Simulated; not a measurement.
# MgW at 3 levels of theory: results, times and hardware

The system is a periodic cell of composition MgW. A relaxation of cell and atoms at the r²SCAN level (4 atoms, 4×4×4 k mesh) finished in 5.1 min, on 1 thread of an Arm Neoverse V2. Every run below took under ten minutes.

Starting cell: 4 atoms, edges of 4.680, 5.660 and 4.920 Å, angles of 90°, 90.3° and 90°, 32.58 Å³ per atom. Relaxations of cell and atoms, computed with an electronic-structure code. Settings: no spin polarisation.
- PBE (plane waves to 420 eV with PAW; 8×7×8 mesh): 94 s on 2 threads of an Intel Xeon 6975P-C (Granite Rapids); relaxed volume 17.11 Å³/atom, no gap
- PBEsol (plane waves to 420 eV with PAW; 4×4×4 mesh): 95 s on 1 thread of an Arm Neoverse V1; relaxed volume 16.70 Å³/atom, no gap
- r²SCAN (plane waves to 500 eV with PAW; 4×4×4 mesh): 5.1 min on 1 thread of an Arm Neoverse V2; relaxed volume 16.93 Å³/atom, no gap

No ratio to PBE is drawn for r²SCAN, since the runs differ in hardware and settings.

The r²SCAN run was launched with `dft run input.yaml --threads 1 --pin off --max-ram 2560MiB --backend cpu --events-out ev --progress --plain --runs-dir out`.

Times are wall-clock times, each measured once on a shared host, where other jobs can slow it. The times of the program are those of a development build of December 2026. The results hold for the settings shown, and need not be converged.
